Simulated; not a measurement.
# Timings for SnNH5S: r²SCAN and PBE0

SnNH5S (SMILES [NH3+][SnH-][SH]) has 8 atoms, and is taken here as neutral and with spin multiplicity 3, which need not be its ground state. A run at the PBE0/def2-TZVPD level (184 basis functions) finished in 11 s, on 2 threads of an Arm Neoverse V1.

Neighbour distances include: Sn–S 2.54 Å, Sn–N 2.45 Å, Sn–H 1.80 Å, S–H 1.36 Å. Single point, run with an electronic-structure code. Settings: def2-TZVPD (184 functions); unrestricted; core potential. PBE0 took 11 s on 2 threads of an Arm Neoverse V1. Result: energy −670.01556 hartree.

Another geometry was used too. Neighbour distances include: Sn–S 2.45 Å, Sn–N 2.52 Å, Sn–H 1.82 Å, S–H 1.33 Å. Single point, computed with an electronic-structure code. Settings: def2-SVP (83 functions); unrestricted; no search from other starts; core potential. r²SCAN-D4 took 2.9 s on 2 threads of an Arm Neoverse V1. Result: energy −670.02261 hartree.

The PBE0/def2-TZVPD run was launched with `dft run input.yaml --threads 2 --pin off --max-ram 4350MiB --events-out events.jsonl --progress --plain --runs-dir runs`.

Each time is the wall time of a single run on a shared host, where other jobs can slow it. The program was a development build of December 2026, and later builds may differ in speed. Unless noted, its times include a search for a lower state from other starts. Results belong to these settings; their convergence is not shown here.
